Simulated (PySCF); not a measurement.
# C2H4BBrO at 5 levels of theory: results, times and hardware

C2H4BBrO (SMILES C=COBBr) has 9 atoms, and is taken here as neutral and with spin multiplicity 1. An NMR calculation at the B3LYP/pcSseg-2 level (263 basis functions) needed 30 s in PySCF, on 1 thread of an Arm Neoverse V1.

Neighbour distances include: B–Br 1.92 Å, C–O 1.36 Å, B–O 1.34 Å, C–C 1.33 Å. NMR calculations, run with PySCF 2.14.0 (with in-house routines). Settings: pcSseg-2 (263 functions); density fitting. Each run used 1 thread of an Arm Neoverse V1.

| Method | Mean C shielding (ppm) | Mean H shielding (ppm) | HOMO–LUMO gap (eV) | Wall time |
| --- | --- | --- | --- | --- |
| OPBE | 56.2 | 25.55 | 4.74 | 42 s |
| PBE | 46.8 | 25.52 | 4.61 | 41 s |
| B3LYP | 45.2 | 25.80 | 6.29 | 30 s |
| B97-2 | 52.1 | 25.78 | 6.48 | 31 s |
| PBE0 | 49.9 | 25.60 | 6.73 | 48 s |

With matching settings and hardware, PBE0 took about 1.2 times as long as PBE. No ratio to PBE is drawn for B3LYP, because of possibly different loads on the hosts.

Each time is the wall time of a single run on a host shared with other jobs, which makes it rough. Results belong to these settings; their convergence is not shown here.
